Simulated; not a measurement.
What BLYP and CCSD(T) cost for C2H8ClInS

C2H8ClInS (SMILES [CH3][In-]([CH3])([SH2+])[Cl]) has 13 atoms, and is taken here as neutral and with spin multiplicity 1. A run at the CCSD(T)/def2-SVP level (130 basis functions) took 18 s, on 4 threads of an Arm Neoverse V2. Every run below took under a minute.

Neighbour distances include: In–Cl 2.41 Å, In–S 2.89 Å, In–C 2.14 Å, S–H 1.34 to 1.35 Å. Single points, run with an electronic-structure code. Settings: core potential. Hardware for each run: 4 threads of an Arm Neoverse V2.

Method        Basis                       Energy (hartree)  Correlation energy (hartree)  HOMO–LUMO gap (eV)  Dipole (D)  Wall time  Notes
BLYP-D4       def2-TZVPP (308 functions)  −1129.58760       –                             4.69                –           3.6 s
revPBE-D4     def2-TZVPP (308 functions)  −1129.56749       –                             4.78                –           3.5 s
B97M-V        def2-TZVPP (308 functions)  −1129.45945       –                             5.28                –           16 s
r²SCAN-D4     def2-TZVPP (308 functions)  −1129.64058       –                             5.33                3.58        8.5 s      also forces
CAM-B3LYP-D4  def2-TZVPP (308 functions)  −1129.63651       –                             9.25                –           7.0 s
HSE06-D4      def2-TZVPP (308 functions)  −1129.26806       –                             6.19                –           6.5 s
PBE0-D4       def2-TZVPP (308 functions)  −1129.29068       –                             6.96                –           6.5 s
B2PLYP        def2-TZVPP (308 functions)  −1129.12154       –                             –                   –           12 s       16 frozen orbitals
MP2           def2-TZVPP (308 functions)  −1127.79246       −1.04220                      –                   –           7.0 s      16 frozen orbitals
RPA@PBE       def2-TZVPP (308 functions)  −1128.37417       −1.69048                      –                   –           11 s       16 frozen orbitals
CCSD(T)       def2-SVP (130 functions)    −1127.11438       −0.75493                      –                   –           18 s       16 frozen orbitals

With matching settings and hardware, B2PLYP/def2-TZVPP took about 3.3 times as long as BLYP-D4/def2-TZVPP, MP2/def2-TZVPP about 1.9 times and RPA@PBE/def2-TZVPP about 3.0 times. No ratio to BLYP-D4/def2-TZVPP is drawn for r²SCAN-D4/def2-TZVPP or CCSD(T)/def2-SVP, since the runs differ in settings.

The CCSD(T)/def2-SVP run was launched with:
    dft run in.yaml --threads 4 --pin off --events-out ev --progress --plain --max-ram 11315MiB

Times are wall-clock times, each measured once on a host shared with other jobs, which makes it rough. The program was a development build of December 2026, and later builds may differ in speed. Unless noted, its times include a search for a lower state from other starts. Results belong to these settings; their convergence is not shown here.
